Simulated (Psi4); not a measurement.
# Timings for CH3BI: PBE0, B3LYP and more

CH3BI has 6 atoms, and is taken here with a charge of −1 and with spin multiplicity 1. A run at the B3LYP/def2-SVPD level (99 basis functions) needed 55 s in Psi4, on 1 thread of an Intel Xeon at 2.5 GHz (Skylake/Cascade Lake). Every run below took under five minutes.

Neighbour distances: B–I 2.10 Å, B–C 1.54 Å, C–H 1.09 to 1.10 Å. Single points, run with Psi4 1.11. Settings: def2-SVPD (99 functions); core potential. Each one ran with 1 thread of an Intel Xeon at 2.5 GHz (Skylake/Cascade Lake).
- B3LYP: 55 s; energy −362.48033 hartree, HOMO–LUMO gap 2.05 eV
- BHLYP (also forces): 72 s; energy −362.28372 hartree, HOMO–LUMO gap 3.35 eV
- PBE0 (also forces): 70 s; energy −362.30380 hartree, HOMO–LUMO gap 2.31 eV

No ratio to B3LYP is drawn for BHLYP or PBE0, since the runs differ in settings. The highest filled level lies above zero in at least one run, where the extra charge is then held only by the finite basis.

The B3LYP run was launched with `psi4 --qcschema job.json -n 1 --memory 1600MB`.

Each time is the wall time of a single run on a shared host, where other jobs can slow it. Results belong to these settings; their convergence is not shown here.
